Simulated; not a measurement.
# Cu5Te4 at 5 levels of theory: results, times and hardware

Cu5Te4 has 9 atoms, and is taken here with a charge of −1 and with spin multiplicity 1. A run at the MP2/def2-SVPD level (310 basis functions) finished in 66 s, on 4 threads of an Arm Neoverse V1, building on an earlier run. Every run below took under five minutes.

Neighbour distances: Te–Te 2.95 Å, Cu–Te 2.53 to 2.55 Å, Cu–Cu 2.44 to 2.59 Å. Single points, computed with an electronic-structure code. Settings: no search from other starts. Each one ran with 4 threads of an Arm Neoverse V1.
- PBE-D4 (def2-SVPD, 310 functions; core potential; started from an earlier run): 25 s; energy −9272.91340 hartree, HOMO–LUMO gap 1.11 eV
- r²SCAN-D4 (def2-SVP, 259 functions; core potential; started from an earlier run): 35 s; energy −9274.48784 hartree, HOMO–LUMO gap 1.24 eV
- HF (STO-3G, 198 functions): 2.6 min; energy −34290.59374 hartree, HOMO–LUMO gap 5.51 eV
- PBE0-D4 (def2-SVPD, 310 functions; core potential; started from an earlier run): 56 s; energy −9272.97195 hartree, HOMO–LUMO gap 2.69 eV
- MP2 (def2-SVPD, 310 functions; 61 frozen orbitals; core potential; started from an earlier run): 66 s; energy −9264.18057 hartree, correlation energy −2.21659 hartree

No ratio to PBE-D4/def2-SVPD is drawn for r²SCAN-D4/def2-SVP, PBE0-D4/def2-SVPD or MP2/def2-SVPD, because of different settings or a start from an earlier run. The highest filled level lies above zero in at least one run, where the extra charge is then held only by the finite basis.

The MP2/def2-SVPD run was launched with `dft run in.yaml --threads 4 --pin off --events-out ev --progress --plain --max-ram 6963MiB`.

Times are wall-clock times, each measured once on a shared host, where other jobs can slow it. The times of the program are those of a development build of December 2026. Results belong to these settings; their convergence is not shown here.
